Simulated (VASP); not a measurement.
# Pd: results and run times by method

The system is a crystal of composition Pd. A relaxation of cell and atoms at the r²SCAN level (8 atoms, 8×8×8 k mesh) took 16 min in VASP, with 1 MPI rank on an Intel Xeon.

Starting cell: 8 atoms, space group Pm-3n, edges of 4.958 Å, angles of 90°, 15.23 Å³ per atom. Relaxations of cell and atoms, run with VASP 6.6.1. Settings: plane waves to 600 eV with PAW (Pd); an 8×8×8 k mesh; no spin polarisation.
- PBEsol: 6.5 min with 1 MPI rank on an AMD EPYC 9R45 (Zen 5); relaxed volume 14.92 Å³/atom, no gap
- r²SCAN: 16 min with 1 MPI rank on an Intel Xeon; relaxed volume 15.38 Å³/atom, no gap

No ratio is drawn from the two times, since the runs differ in hardware and settings. The cell relaxes to 15.38 Å³ per atom with r²SCAN, against 14.92 with PBEsol. The time of r²SCAN includes a first step with PBE, which took 97 s.

Each step of the r²SCAN run was launched with `mpirun -np 1 vasp_std > vasp.out`.

Times are wall-clock times, each measured once on a host shared with other jobs, which makes it rough. The results hold for the settings shown, and need not be converged.
